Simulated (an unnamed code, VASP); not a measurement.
# ZrGe: results and run times by method

The system is a crystal of composition ZrGe. A relaxation of cell and atoms at the r²SCAN level (2 atoms, 11×11×11 k mesh) finished in 8.6 min in VASP, with 1 MPI rank on an Intel Xeon.

Starting cell: 2 atoms, space group Fm-3m, edges of 3.714 Å, angles of 60°, 18.12 Å³ per atom. Relaxation of cell and atoms, run with VASP 6.6.1. Settings: plane waves to 550 eV with PAW (Ge_d, Zr_sv); an 11×11×11 k mesh; no spin polarisation. r²SCAN took 8.6 min with 1 MPI rank on an Intel Xeon. Result: relaxed volume 20.48 Å³/atom, no gap.

The time of r²SCAN includes a first relaxation with PBE, which took 1.8 min.

Another cell: 2 atoms, space group Fm-3m, edges of 3.874 Å, angles of 60°, 20.55 Å³ per atom. Single point with forces and stress, computed with the unnamed code. Settings: plane waves to 420 eV with PAW; a 6×6×6 k mesh; no spin polarisation; PBE. Result: no gap, pressure −0.1 GPa.

Each step of the r²SCAN run was launched with `mpirun -np 1 vasp_std > vasp.out`.

Times are wall-clock times, each measured once on a host shared with other jobs, which makes it rough. The results hold for the settings shown, and need not be converged.
